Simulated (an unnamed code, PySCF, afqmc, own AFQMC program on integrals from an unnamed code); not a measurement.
# Timings for ZnNH2Cl: PBE and more

ZnNH2Cl has 5 atoms, and is taken here as neutral and with spin multiplicity 1.

Neighbour distances: Zn–Cl 2.09 Å, Zn–N 1.81 Å, N–H 1.01 Å. The geometry need not be a minimum. Single points, run with the unnamed code. Hardware for each run: 4 threads of an Intel Xeon Platinum 8488C (Sapphire Rapids).

| Method | Basis | Energy (hartree) | Correlation energy (hartree) | HOMO–LUMO gap (eV) | Wall time | Notes |
| --- | --- | --- | --- | --- | --- | --- |
| LDA | def2-TZVPP (165 functions) | −2290.82056 | – | – | 0.45 s |  |
| PBE-D4 | def2-TZVPP (165 functions) | −2295.13649 | – | – | 0.65 s |  |
| B97M-V | def2-TZVPP (165 functions) | −2295.16910 | – | – | 2.3 s |  |
| r²SCAN-D4 | def2-TZVPP (165 functions) | −2295.58239 | – | – | 1.3 s |  |
| B3LYP-D4 | def2-TZVPP (165 functions) | −2295.72793 | – | – | 0.95 s |  |
| PBE0-D4 | def2-TZVPP (165 functions) | −2295.19370 | – | 6.49 | 1.1 s |  |
| ωB97M-V | def2-TZVPP (165 functions) | −2295.51431 | – | – | 2.6 s |  |
| B2PLYP | def2-TZVPP (165 functions) | −2295.20480 | – | – | 1.8 s | 15 frozen orbitals |
| MP2 | def2-QZVPP (287 functions) | −2294.06442 | −0.98507 | – | 4.3 s | 15 frozen orbitals |
| RPA@PBE | def2-TZVPP (165 functions) | −2294.24379 | −1.28342 | – | 1.5 s | 15 frozen orbitals |
| CCSD(T) | def2-TZVPP (165 functions) | −2293.93879 | −0.91808 | – | 11 s | 15 frozen orbitals |

With matching settings and hardware, B2PLYP/def2-TZVPP took about 0.76 times as long as B97M-V/def2-TZVPP, RPA@PBE/def2-TZVPP about 0.65 times and CCSD(T)/def2-TZVPP about 4.8 times. A ratio under one can come from fewer iterations or a quieter host. No ratio to B97M-V/def2-TZVPP is drawn for B3LYP-D4/def2-TZVPP or MP2/def2-QZVPP, because of different settings or a very short run.

Another geometry was used too. Neighbour distances: Zn–Cl 2.11 Å, Zn–N 1.81 Å, N–H 1.02 Å. Single point, computed with afqmc (an in-house AFQMC program). Settings: def2-TZVP (128 functions); 26 correlated electrons; integrals made beforehand; AFQMC/HF (phaseless, with the HF trial state; statistical error 2.11 millihartree) on one NVIDIA H100 GPU and 2 threads of an AMD EPYC 7R13 (Zen 3). Result: energy −2293.85642 hartree.

Neighbour distances: Zn–Cl 2.09 Å, Zn–N 1.81 Å, N–H 1.01 Å. Single points, computed with PySCF 2.14.0.

| Method | Basis | Energy (hartree) | Correlation energy (hartree) | HOMO–LUMO gap (eV) | Dipole (D) | Hardware | Notes |
| --- | --- | --- | --- | --- | --- | --- | --- |
| SVWN5 | def2-SVP (73 functions) | −2290.32816 | – | 4.01 | 2.47 | 1 thread, Intel Xeon at 2.7 GHz | also forces |
| HF | def2-SVP (73 functions) | −2292.54289 | – | 12.25 | 2.54 | 1 thread, Intel Xeon at 2.7 GHz | also forces |
| PBE0 | def2-SVP (73 functions) | −2294.69868 | – | 6.28 | 2.49 | 1 thread, Intel Xeon at 2.7 GHz | also forces |
| MP2 | cc-pVDZ (85 functions) | −2293.97927 | −0.94790 | – | – | 1 thread, Arm Neoverse V1 | 11 frozen orbitals |
| CCSD(T) | 6-31G (53 functions) | −2293.01293 | −0.39839 | – | – | 1 thread, Intel Xeon at 2.7 GHz | 11 frozen orbitals |

Neighbour distances at the start: Zn–Cl 1.43 Å, Zn–N 1.80 Å, N–H 1.00 to 1.04 Å. Geometry optimisations, computed with the unnamed code. Settings: def2-SVP (73 functions).

| Method | Energy (hartree) | Dipole (D) | Wall time | Hardware | Notes |
| --- | --- | --- | --- | --- | --- |
| PBE0 | −2294.69882 | 2.55 | 30 s | 1 × NVIDIA H100 + 1 thread, AMD EPYC 7R13 (Zen 3) |  |
| PBE0-D4 | −2294.70110 | 2.55 | 22 s | 1 thread, Arm Neoverse V1 | no search from other starts |

No ratio is drawn from the two times, since the runs differ in hardware and settings.

The AFQMC/HF/def2-TZVP run was launched with `afqmc ham --method phaseless --trial hf --walkers 2000 --populations 20 --least-time 40 --time-step 0.005 --steps-per-block 20 --equilibration-blocks 160 --max-blocks 4000 --target-error 0.0014999999999999998 --factor-cut 1e-05 --seed 5600 --taylor-order 6`.

Times are wall-clock times, each measured once on a host shared with other jobs, which makes it rough. Other jobs may have used the GPU too. The unnamed code was a development build of December 2026, and later builds may differ in speed. Unless noted, its times include a search for a lower state from other starts. The results hold for the settings shown, and need not be converged.
